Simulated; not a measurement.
# Timings for CH3BIN: LDA, B97 and more

CH3BIN has 7 atoms, and is taken here with a charge of +1 and with spin multiplicity 2. A run at the B97/def2-SVPD level (119 basis functions) needed 24 s, on 2 threads of an Arm Neoverse V2.

Neighbour distances include: B–I 2.25 Å, C–N 1.15 Å, B–C 1.54 Å, N–H 1.00 Å. Single points, run with an electronic-structure code. Settings: core potential. Hardware for each run: 2 threads of an Arm Neoverse V2.

| Method | Basis | Energy (hartree) | Wall time | Notes |
| --- | --- | --- | --- | --- |
| LDA | def2-SVPD (119 functions) | −415.27737 | 3.8 s | unrestricted; density fitting; also forces |
| B97 | def2-SVPD (119 functions) | −416.79734 | 24 s | restricted open-shell |
| ωB97 | def2-mTZVPP (113 functions) | −416.84808 | 29 s | unrestricted; also forces |

No ratio to LDA/def2-SVPD is drawn for B97/def2-SVPD or ωB97/def2-mTZVPP, since the runs differ in settings.

The B97/def2-SVPD run was launched with `dft run in.yaml --threads 2 --pin off --events-out ev --progress --plain --max-ram 4352MiB`.

Each time is the wall time of a single run on a shared host, where other jobs can slow it. The times of the program are those of a development build of December 2026. Unless noted, its times include a search for a lower state from other starts. The results hold for the settings shown, and need not be converged.
